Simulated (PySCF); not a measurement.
# What PBE0 and B3LYP cost for C9H18

C9H18 (SMILES CCC(C)C=CC(C)C) has 27 atoms, and is taken here as neutral and with spin multiplicity 1. An NMR calculation at the B3LYP/6-31G* level (162 basis functions) took 18 s in PySCF, on 1 thread of an Arm Neoverse V1. Every run below took under a minute.

Neighbour distances: C–C 1.33 to 1.54 Å, C–H 1.09 to 1.10 Å. NMR calculation, run with PySCF 2.14.0 (with in-house routines). Settings: 6-31G* (162 functions); density fitting. B3LYP took 18 s on 1 thread of an Arm Neoverse V1. Result: mean C shielding 140.5 ppm, mean H shielding 30.66 ppm, HOMO–LUMO gap 7.33 eV.

Another geometry was used too. Neighbour distances: C–C 1.32 to 1.54 Å, C–H 1.08 to 1.09 Å. NMR calculation, run with PySCF 2.14.0 (with in-house routines). Settings: 6-31G* (162 functions); density fitting. PBE0 took 27 s on 1 thread of an Arm Neoverse V1. Result: mean C shielding 147.8 ppm, mean H shielding 30.64 ppm, HOMO–LUMO gap 7.84 eV.

Each time is the wall time of a single run on a shared host, where other jobs can slow it. The results hold for the settings shown, and need not be converged.
